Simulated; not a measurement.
# Timings for C3H9NOSi: HF and r²SCAN

C3H9NOSi (SMILES CO[SiH]1CCN1) has 15 atoms, and is taken here as neutral and with spin multiplicity 1. A run at the r²SCAN-D4/def2-SVP level (133 basis functions) finished in 1.6 s, on 4 threads of an Arm Neoverse V2. Every run below took under ten seconds.

Neighbour distances include: Si–O 1.62 Å, Si–N 1.71 Å, Si–C 1.91 Å, C–O 1.39 Å. Single points, run with an electronic-structure code. Each run used 4 threads of an Arm Neoverse V2.

| Method | Basis | Energy (hartree) | Wall time | Notes |
| --- | --- | --- | --- | --- |
| r²SCAN-D4 | def2-SVP (133 functions) | −538.78148 | 1.6 s | no search from other starts |
| HF | STO-3G (43 functions) | −530.66572 | 0.12 s |  |

No ratio is drawn from the two times, since the runs differ in settings.

The r²SCAN-D4/def2-SVP run was launched with `dft run input.yaml --threads 4 --pin off --max-ram 7830MiB --events-out events.jsonl --progress --plain --runs-dir runs`.

Times are wall-clock times, each measured once on a shared host, where other jobs can slow it. The times of the program are those of a development build of December 2026. Unless noted, its times include a search for a lower state from other starts. Results belong to these settings; their convergence is not shown here.
